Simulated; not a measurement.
What PBE and CCSD(T) cost for C6H9GaO3S6

C6H9GaO3S6 has 25 atoms, and is taken here as neutral and with spin multiplicity 1. A run at the CCSD(T)/def2-SVP level (311 basis functions) finished in 36 s, on one NVIDIA H100 GPU and 2 threads of an AMD EPYC 7R13 (Zen 3), building on an earlier run. Every run below took under a minute.

Neighbour distances: Ga–S 2.42 to 2.48 Å, C–S 1.71 Å, C–O 1.32 to 1.43 Å, C–H 1.10 Å. Single points, computed with an electronic-structure code. Settings: no search from other starts. Each run used one NVIDIA H100 GPU and 2 threads of an AMD EPYC 7R13 (Zen 3).

Method     Basis                      Energy (hartree)  Correlation energy (hartree)  HOMO–LUMO gap (eV)  Dipole (D)  Wall time  Notes
PBE-D4     def2-TZVP (603 functions)  −4772.32851       –                             3.34                3.46        5.5 s      density fitting; started from an earlier run; also forces
revPBE-D4  def2-TZVP (603 functions)  −4773.51472       –                             3.36                –           4.7 s      density fitting; started from an earlier run
r²SCAN-D4  def2-TZVP (603 functions)  −4773.72366       –                             3.68                –           5.5 s      density fitting; started from an earlier run
HF         STO-3G (126 functions)     −4711.26328       –                             9.42                –           3.0 s
B3LYP-D4   def2-TZVP (603 functions)  −4774.31201       –                             4.83                3.63        8.0 s      density fitting; started from an earlier run; also forces
LC-ωPBE    def2-TZVP (603 functions)  −4772.83897       –                             9.78                –           6.0 s      density fitting; started from an earlier run
PBE0-D4    def2-TZVP (603 functions)  −4772.55081       –                             5.24                –           4.3 s      density fitting; started from an earlier run
MP2        def2-TZVP (603 functions)  −4768.71749       −2.92888                      –                   –           5.5 s      48 frozen orbitals; started from an earlier run
RPA@PBE    def2-TZVP (603 functions)  −4770.19023       −4.64271                      –                   –           7.5 s      48 frozen orbitals; started from an earlier run
CCSD(T)    def2-SVP (311 functions)   −4766.73379       −2.55254                      –                   –           36 s       48 frozen orbitals; started from an earlier run

No ratio to PBE-D4/def2-TZVP is drawn for the higher levels, because of different settings or a start from an earlier run.

The CCSD(T)/def2-SVP run was launched with:
    dft run in.yaml --threads 2 --pin off --events-out ev --progress --plain --max-ram 20480MiB --backend cuda --devices 0, --max-vram 18GiB

Each time is the wall time of a single run on a host shared with other jobs, which makes it rough. Other jobs may have used the GPU too. The times of the program are those of a development build of December 2026. The results hold for the settings shown, and need not be converged.
